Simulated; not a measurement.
# How long does PBE0 take for C4H5BrSi?

C4H5BrSi (SMILES Br[SiH]1C=CC=C1) has 11 atoms, and is taken here as neutral and with spin multiplicity 3, which need not be its ground state. A run at the PBE0/def2-SVPD level (185 basis functions) took 19 s, on 2 threads of an Intel Xeon 6975P-C (Granite Rapids). Every run below took under a minute.

Neighbour distances include: Si–Br 2.25 Å, Si–C 1.87 Å, C–C 1.35 to 1.49 Å, Si–H 1.49 Å. Single point, computed with an electronic-structure code. Settings: def2-SVPD (185 functions); unrestricted. PBE0 took 19 s on 2 threads of an Intel Xeon 6975P-C (Granite Rapids). Result: energy −3017.88951 hartree.

Another geometry was used too. Neighbour distances include: Si–Br 2.23 Å, Si–C 1.88 Å, C–C 1.34 to 1.46 Å, Si–H 1.45 Å. Single point, run with an electronic-structure code. Settings: def2-SVP (131 functions); unrestricted; no search from other starts. r²SCAN-D4 took 3.3 s on 2 threads of an Intel Xeon 6975P-C (Granite Rapids). Result: energy −3018.36248 hartree.

The PBE0/def2-SVPD run was launched with `dft run input.yaml --threads 2 --pin off --max-ram 5220MiB --events-out events.jsonl --progress --plain --runs-dir runs`.

Each time is the wall time of a single run on a shared host, where other jobs can slow it. The program was a development build of December 2026, and later builds may differ in speed. Unless noted, its times include a search for a lower state from other starts. Results belong to these settings; their convergence is not shown here.
